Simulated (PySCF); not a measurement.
# CHKO2: results and run times by method

CHKO2 has 5 atoms, and is taken here as neutral and with spin multiplicity 1. An NMR calculation at the PBE0/aug-pcSseg-2 level (238 basis functions) finished in 23 s in PySCF, on 1 thread of an Arm Neoverse V2. Every run below took under a minute.

Neighbour distances: K–O 2.53 Å, K–C 2.83 Å, C–O 1.26 Å, C–H 1.12 Å. TDDFT calculation with polarisability, computed with PySCF 2.14.0 (with in-house routines). Settings: def2-SVPD (101 functions); density fitting. CAM-B3LYP (6 singlets and 2 triplets) took 6.9 s on 1 thread of an Arm Neoverse V2. Result: lowest singlet excitation 5.14 eV, HOMO–LUMO gap 7.33 eV.

The geometry is the same as above. NMR calculation with field gradients, run with PySCF 2.14.0 (with in-house routines). Settings: aug-pcSseg-2 (238 functions); density fitting. PBE0 took 23 s on 1 thread of an Arm Neoverse V2. Result: mean C shielding 1.2 ppm, mean H shielding 22.16 ppm, HOMO–LUMO gap 5.56 eV.

Times are wall-clock times, each measured once on a shared host, where other jobs can slow it. The results hold for the settings shown, and need not be converged.
